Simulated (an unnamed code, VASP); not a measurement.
# HgGeCl6: results and run times by method

The system is a crystal of composition HgGeCl6. A relaxation of cell and atoms at the r²SCAN+rVV10 level (8 atoms, 4×4×4 k mesh) took 32 min in VASP, with 1 MPI rank on an AMD EPYC (Zen 5).

Starting cell: 8 atoms, space group Fm-3m, edges of 6.998 Å, angles of 60°, 30.29 Å³ per atom. Relaxation of cell and atoms, computed with VASP 6.6.1. Settings: plane waves to 550 eV with PAW (Cl, Ge_d, Hg); a 4×4×4 k mesh; no spin polarisation. r²SCAN+rVV10 took 32 min with 1 MPI rank on an AMD EPYC (Zen 5). Result: relaxed volume 30.20 Å³/atom, no gap.

The time of r²SCAN+rVV10 includes a first relaxation with PBE, which took 4.5 min.

Starting cell: 8 atoms, space group P1, edges of 6.849, 6.843 and 6.883 Å, angles of 60.2°, 60.1° and 60.9°, 28.77 Å³ per atom. Relaxation of cell and atoms, computed with the unnamed code. Settings: plane waves to 420 eV with PAW; a 4×4×4 k mesh; no spin polarisation; PBEsol. Result: relaxed volume 24.30 Å³/atom, gap 1.39 eV.

Each step of the r²SCAN+rVV10 run was launched with `mpirun -np 1 vasp_std > vasp.out`.

Each time is the wall time of a single run on a host shared with other jobs, which makes it rough. The unnamed code was a development build of December 2026. Gaps are read on the k mesh, which can miss the band edges. The results hold for the settings shown, and need not be converged.
